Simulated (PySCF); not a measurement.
Timings for C4N2S: KT3, PBE0 and more

C4N2S (SMILES N#CC#CN=C=S) has 7 atoms, and is taken here as neutral and with spin multiplicity 1. An NMR calculation at the PBE0/pcSseg-2 level (259 basis functions) finished in 19 s in PySCF, on 1 thread of an AMD EPYC 9R45 (Zen 5). Every run below took under a minute.

Neighbour distances: C–S 1.55 Å, C–N 1.16 to 1.27 Å, C–C 1.21 to 1.36 Å. NMR calculations, run with PySCF 2.14.0 (with in-house routines). Settings: pcSseg-2 (259 functions); density fitting. Each one ran with 1 thread of an AMD EPYC 9R45 (Zen 5).

Method   Mean C shielding (ppm)  HOMO–LUMO gap (eV)  Wall time  Notes
KT3      112.6                   3.58                22 s
B97-2    103.9                   5.03                14 s
PBE0     101.9                   5.29                19 s       also field gradients and fields on a grid
ωB97X-D  99.4                    8.55                19 s

With matching settings and hardware, ωB97X-D took about 0.86 times as long as KT3. A ratio under one can come from fewer iterations or a quieter host. No ratio to KT3 is drawn for PBE0, since the runs differ in settings.

Times are wall-clock times, each measured once on a shared host, where other jobs can slow it. Results belong to these settings; their convergence is not shown here.
